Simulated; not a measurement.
# In3Ga5N8: results and run times by method

The system is a periodic cell of composition In3Ga5N8. A run at the r²SCAN level (96 atoms, 1×1×1 shifted k mesh) needed 16 s, on one NVIDIA H100 GPU and 4 threads of an AMD EPYC 7R13 (Zen 3). Every run below took under a minute.

Cell: 96 atoms, space group P1, edges of 9.940, 11.463 and 10.777 Å, angles of 90°, 12.79 Å³ per atom. Single point with forces, populations and analysis of states, computed with an electronic-structure code. Settings: plane waves to 500 eV with PAW; a 1×1×1 shifted k mesh; no spin polarisation; symmetry off. r²SCAN took 16 s on one NVIDIA H100 GPU and 4 threads of an AMD EPYC 7R13 (Zen 3). Result: gap 2.41 eV, largest force 0.065 eV/Å.

Starting cell: 96 atoms, space group P1, edges of 9.952, 11.492 and 10.773 Å, angles of 90°, 12.83 Å³ per atom. Relaxation of the atoms and part of the cell, run with an electronic-structure code. Further output: populations and fields on a grid. Settings: plane waves to 420 eV with PAW; a 1×1×1 shifted k mesh; no spin polarisation; symmetry off. PBEsol took 34 s on one NVIDIA H100 GPU and 4 threads of an AMD EPYC 7R13 (Zen 3). Result: relaxed volume 12.79 Å³/atom, gap 2.04 eV.

The r²SCAN run was launched with `dft run in.yaml --threads 4 --pin off --max-ram 42750MiB --runs-dir r --events-out ev --progress --plain --backend cuda --devices 0, --max-vram 37GiB`.

Times are wall-clock times, each measured once on a host shared with other jobs, which makes it rough. Other jobs may have used the GPU too. The program was a development build of December 2026, and later builds may differ in speed. Gaps are read on the k mesh, which can miss the band edges. Results belong to these settings; their convergence is not shown here.
